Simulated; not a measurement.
Timings for C2H6BFO: BLYP, CCSD(T) and more

C2H6BFO (SMILES CBOCF) has 11 atoms, and is taken here as neutral and with spin multiplicity 1. A run at the CCSD(T)/def2-TZVPP level (239 basis functions) took 3.6 min, on 4 threads of an Arm Neoverse N1. Every run below took under five minutes.

Neighbour distances include: C–F 1.37 Å, C–O 1.38 Å, B–O 1.36 Å, B–C 1.55 Å. Single points, run with an electronic-structure code. Hardware for each run: 4 threads of an Arm Neoverse N1.

Method     Basis                       Energy (hartree)  Correlation energy (hartree)  HOMO–LUMO gap (eV)  Dipole (D)  Wall time  Notes
BLYP-D4    def2-TZVPP (239 functions)  −279.83352        –                             6.18                –           2.8 s
revPBE-D4  def2-TZVPP (239 functions)  −279.82396        –                             6.17                –           2.6 s
B97M-V     def2-TZVPP (239 functions)  −279.85126        –                             6.91                –           11 s
r²SCAN-D4  def2-TZVPP (239 functions)  −279.75323        –                             6.83                1.52        6.5 s      also forces
HSE06-D4   def2-TZVPP (239 functions)  −279.57783        –                             7.85                –           3.7 s
PBE0-D4    def2-TZVPP (239 functions)  −279.59233        –                             8.64                –           3.3 s
ωB97X-V    def2-TZVPP (239 functions)  −279.81166        –                             13.32               –           10 s
PBE-QIDH   def2-TZVPP (239 functions)  −279.55122        –                             –                   –           6.5 s      5 frozen orbitals
MP2        def2-QZVPP (465 functions)  −279.39305        −1.00008                      –                   –           28 s       5 frozen orbitals
RPA@PBE    def2-TZVPP (239 functions)  −279.81926        −1.49497                      –                   –           7.0 s      5 frozen orbitals
CCSD(T)    def2-TZVPP (239 functions)  −279.37711        −0.99712                      –                   –           3.6 min    5 frozen orbitals

With matching settings and hardware, PBE-QIDH/def2-TZVPP took about 2.3 times as long as BLYP-D4/def2-TZVPP, RPA@PBE/def2-TZVPP about 2.5 times and CCSD(T)/def2-TZVPP about 76 times. No ratio to BLYP-D4/def2-TZVPP is drawn for r²SCAN-D4/def2-TZVPP or MP2/def2-QZVPP, since the runs differ in settings.

The CCSD(T)/def2-TZVPP run was launched with:
    dft run in.yaml --threads 4 --pin off --events-out ev --progress --plain --max-ram 10444MiB

Each time is the wall time of a single run on a shared host, where other jobs can slow it. The times of the program are those of a development build of December 2026. Unless noted, its times include a search for a lower state from other starts. Results belong to these settings; their convergence is not shown here.
